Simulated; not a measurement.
# How long does CCSD(T) take for CH3SSn?

CH3SSn (SMILES [CH2]=[Sn-][SH]) has 6 atoms, and is taken here with a charge of −1 and with spin multiplicity 1. A run at the CCSD(T)/def2-SVPD level (103 basis functions) took 9.0 s, on 2 threads of an Arm Neoverse V1. Every run below took under ten seconds.

Neighbour distances: Sn–S 2.61 Å, Sn–C 2.04 Å, S–H 1.35 Å, C–H 1.10 Å. Single points, computed with an electronic-structure code. Settings: core potential. Each one ran with 2 threads of an Arm Neoverse V1.
- MP2 (def2-TZVPPD, 195 functions; 10 frozen orbitals): 6.0 s; energy −651.22589 hartree, correlation energy −0.69326 hartree
- CCSD(T) (def2-SVPD, 103 functions; 10 frozen orbitals): 9.0 s; energy −650.82271 hartree, correlation energy −0.47318 hartree

No ratio is drawn from the two times, since the runs differ in settings.

Another geometry was used too. Neighbour distances: Sn–S 2.60 Å, Sn–C 2.03 Å, S–H 1.31 Å, C–H 1.09 Å. Single point, run with an electronic-structure code. Settings: def2-SVPD (103 functions); no search from other starts; core potential. r²SCAN-D4 took 1.8 s on 2 threads of an Arm Neoverse V1. Result: energy −652.31787 hartree.

The CCSD(T)/def2-SVPD run was launched with `dft run input.yaml --threads 2 --pin off --max-ram 4350MiB --events-out events.jsonl --progress --plain --runs-dir runs`.

Each time is the wall time of a single run on a shared host, where other jobs can slow it. The program was a development build of December 2026, and later builds may differ in speed. Unless noted, its times include a search for a lower state from other starts. The results hold for the settings shown, and need not be converged.
